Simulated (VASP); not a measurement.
# Timings for Li16F15: LDA and HSE06

The system is a supercell of composition Li16F15 with a charge of −1 per cell. A run at the HSE06 level (31 atoms, 2×2×2 k mesh) finished in 20 min in VASP, on one NVIDIA H100 GPU and 1 MPI rank on an AMD EPYC 7R13 (Zen 3).

Cell: 31 atoms, edges of 6.977 Å, angles of 109.5°, 8.43 Å³ per atom. Single points with forces and stress, run with VASP 6.6.1. Settings: plane waves to 520 eV with PAW (F, Li_sv); a 2×2×2 k mesh; no spin polarisation. Each run used one NVIDIA H100 GPU and 1 MPI rank on an AMD EPYC 7R13 (Zen 3).

| Method | Largest force (eV/Å) | Wall time | Notes |
| --- | --- | --- | --- |
| LDA | 0.003 | 67 s |  |
| HSE06 | 0.123 | 20 min | PRECFOCK = Fast |

No cost ratio is given, because of a GPU on a shared host. The time of HSE06 includes a first step with PBE, which took 66 s.

Each step of the HSE06 run was launched with `mpirun -np 1 vasp_std > vasp.out`.

Times are wall-clock times, each measured once on a host shared with other jobs, which makes it rough. Other jobs may have used the GPU too. The results hold for the settings shown, and need not be converged.
